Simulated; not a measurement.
# CH3Cr: results and run times by method

CH3Cr has 5 atoms, and is taken here as neutral and with spin multiplicity 4, which need not be its ground state. A run at the RPA@PBE/def2-SVP level (60 basis functions) took 39 s, on 1 thread of an Arm Neoverse V1. Every run below took under five minutes.

Neighbour distances: Cr–C 2.05 Å, C–H 1.10 Å. Single points, computed with an electronic-structure code. Settings: def2-SVP (60 functions); unrestricted. Each run used 1 thread of an Arm Neoverse V1.

| Method | Energy (hartree) | Correlation energy (hartree) | Wall time | Notes |
| --- | --- | --- | --- | --- |
| PBE | −1083.82046 | – | 34 s |  |
| r²SCAN | −1084.06548 | – | 65 s |  |
| HF | −1082.71208 | – | 7.5 s |  |
| B3LYP | −1084.14571 | – | 17 s |  |
| PBE0 | −1083.85453 | – | 17 s |  |
| ωB97M-V | −1084.02086 | – | 28 s |  |
| PBE-QIDH | −1083.58549 | – | 9.0 s | 10 frozen orbitals |
| RPA@PBE | −1083.09987 | −0.44779 | 39 s | 10 frozen orbitals |

No ratio to PBE is drawn for the higher levels, because of searches for a lower state. ⟨S²⟩ of the unrestricted determinant reaches 4.78, against 3.75 for a pure spin state.

The RPA@PBE run was launched with `dft run in.yaml --threads 1 --pin off --events-out ev --progress --plain --max-ram 2393MiB`.

Each time is the wall time of a single run on a host shared with other jobs, which makes it rough. The times of the program are those of a development build of December 2026. Unless noted, its times include a search for a lower state from other starts. The results hold for the settings shown, and need not be converged.
